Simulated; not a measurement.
# What PBE and PBE0 cost for C4H12Al2Cl2

C4H12Al2Cl2 has 20 atoms, and is taken here with a charge of +1 and with spin multiplicity 2. A run at the PBE0-D4/def2-TZVP level (344 basis functions) needed 3.2 s, on one NVIDIA H100 GPU and 2 threads of an AMD EPYC 7R13 (Zen 3). Every run below took under ten seconds.

Neighbour distances: Al–Cl 2.34 Å, Al–C 1.94 Å, C–H 1.10 Å. Single points, run with an electronic-structure code. Settings: def2-TZVP (344 functions); unrestricted; no search from other starts. Each run used one NVIDIA H100 GPU and 2 threads of an AMD EPYC 7R13 (Zen 3).

| Method | Energy (hartree) | Wall time | Notes |
| --- | --- | --- | --- |
| BLYP-D4 | −1564.84178 | 2.3 s | started from an earlier run |
| PBE-D4 | −1564.04054 | 2.4 s | started from an earlier run |
| PBE0-D4 | −1564.17550 | 3.2 s |  |

No ratio to PBE-D4 is drawn for PBE0-D4, since the runs differ in settings.

The PBE0-D4 run was launched with `dft run in.yaml --threads 2 --pin off --events-out ev --progress --plain --max-ram 20480MiB --backend cuda --devices 0, --max-vram 18GiB`.

Each time is the wall time of a single run on a shared host, where other jobs can slow it. Other jobs may have used the GPU too. The times of the program are those of a development build of December 2026. The results hold for the settings shown, and need not be converged.
